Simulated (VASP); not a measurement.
# Timings for TaSeS: PBE and r²SCAN

The system is a slab of composition TaSeS. A run at the r²SCAN level (3 atoms, 15×15×1 k mesh) finished in 8.1 min in VASP, with 1 MPI rank on an Intel Xeon.

Cell: 3 atoms, edges of 3.401, 3.401 and 32.000 Å, angles of 90°, 90° and 120°. Single points with forces and stress, computed with VASP 6.6.1. Settings: a 15×15×1 k mesh; no spin polarisation. Each one ran with 1 MPI rank on an Intel Xeon.

| Method | Basis | Gap (eV) | Largest force (eV/Å) | Wall time | Notes |
| --- | --- | --- | --- | --- | --- |
| PBE-D3(BJ) | PAW (S, Se, Ta_pv), 400 eV | none | 0.032 | 2.9 min |  |
| r²SCAN | PAW (S, Se, Ta_pv), 440 eV | none | 0.233 | 8.1 min | also fields on a grid |

No cost ratio is given, since the runs differ in settings. The time of r²SCAN includes a first step with PBE, which took 2.8 min.

Each step of the r²SCAN run was launched with `mpirun -np 1 vasp_std > vasp.out`.

Times are wall-clock times, each measured once on a shared host, where other jobs can slow it. The results hold for the settings shown, and need not be converged.
